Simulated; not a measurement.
# Timings for TaP: LDA, r²SCAN and more

The system is a crystal of composition TaP. A run at the r²SCAN level (2 atoms, 12×12×12 k mesh) took 3.5 s, on 2 threads of an Arm Neoverse V2. Every run below took under ten seconds.

Cell: 2 atoms, space group Fm-3m, edges of 3.579 Å, angles of 60°, 16.21 Å³ per atom. Single points with forces, stress and populations, computed with an electronic-structure code. Settings: a 12×12×12 k mesh; no spin polarisation. Each run used 2 threads of an Arm Neoverse V2.
- LDA (plane waves to 420 eV with PAW): 1.3 s; no gap, pressure −8.9 GPa
- PBEsol (plane waves to 420 eV with PAW): 1.3 s; no gap, pressure −5.5 GPa
- r²SCAN (plane waves to 500 eV with PAW; also fields on a grid): 3.5 s; no gap, pressure −2.1 GPa

No ratio to LDA is drawn for r²SCAN, since the runs differ in settings.

Starting cell: 2 atoms, space group Fm-3m, edges of 3.413 Å, angles of 60°, 14.05 Å³ per atom. Relaxation of cell and atoms, computed with an electronic-structure code. Settings: plane waves to 500 eV with PAW; an 8×8×8 k mesh; no spin polarisation. r²SCAN took 9.1 s on 2 threads of a virtual AMD Turin (Zen 5). Result: relaxed volume 16.08 Å³/atom, no gap.

The r²SCAN (single point) run was launched with `dft run input.yaml --threads 2 --pin off --max-ram 2662MiB --backend cpu --events-out ev --progress --plain --runs-dir out`.

Times are wall-clock times, each measured once on a shared host, where other jobs can slow it. The times of the program are those of a development build of December 2026. The results hold for the settings shown, and need not be converged.
